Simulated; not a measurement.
# How long does r²SCAN take for C5H3FN2?

C5H3FN2 (SMILES C#Cn1cc(F)cn1) has 11 atoms, and is taken here as neutral and with spin multiplicity 1. A run at the r²SCAN-D4/def2-SVP level (127 basis functions) took 1.9 s, on 2 threads of an Arm Neoverse V2. Every run below took under ten seconds.

Neighbour distances include: C–F 1.34 Å, N–N 1.33 Å, C–N 1.31 to 1.36 Å, C–C 1.20 to 1.41 Å. Single points, run with an electronic-structure code. Each one ran with 2 threads of an Arm Neoverse V2.

| Method | Basis | Energy (hartree) | HOMO–LUMO gap (eV) | Wall time | Notes |
| --- | --- | --- | --- | --- | --- |
| r²SCAN-D4 | def2-SVP (127 functions) | −401.04060 | 4.78 | 1.9 s | no search from other starts |
| HF | STO-3G (43 functions) | −394.13617 | – | 0.20 s |  |

No cost ratio is given, since the runs differ in settings.

The r²SCAN-D4/def2-SVP run was launched with `dft run input.yaml --threads 2 --pin off --max-ram 5220MiB --events-out events.jsonl --progress --plain --runs-dir runs`.

Each time is the wall time of a single run on a shared host, where other jobs can slow it. The program was a development build of December 2026, and later builds may differ in speed. Unless noted, its times include a search for a lower state from other starts. Results belong to these settings; their convergence is not shown here.
